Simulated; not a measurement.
# CHGaLiN at 2 levels of theory: results, times and hardware

CHGaLiN has 5 atoms, and is taken here as neutral and with spin multiplicity 1. A run at the r²SCAN-D4/def2-SVP level (74 basis functions) needed 1.4 s, on 2 threads of an Arm Neoverse V1. Every run below took under ten seconds.

Neighbour distances: Ga–N 2.04 Å, C–N 1.18 Å, Li–C 2.11 Å, Li–H 1.47 Å. Single points, computed with an electronic-structure code. Each one ran with 2 threads of an Arm Neoverse V1.

| Method | Basis | Energy (hartree) | Wall time | Notes |
| --- | --- | --- | --- | --- |
| r²SCAN-D4 | def2-SVP (74 functions) | −2025.41485 | 1.4 s | no search from other starts |
| HF | STO-3G (34 functions) | −1999.86979 | 0.56 s |  |

No ratio is drawn from the two times, since the runs differ in settings.

The r²SCAN-D4/def2-SVP run was launched with `dft run input.yaml --threads 2 --pin off --max-ram 4350MiB --events-out events.jsonl --progress --plain --runs-dir runs`.

Times are wall-clock times, each measured once on a shared host, where other jobs can slow it. The times of the program are those of a development build of December 2026. Unless noted, its times include a search for a lower state from other starts. The results hold for the settings shown, and need not be converged.
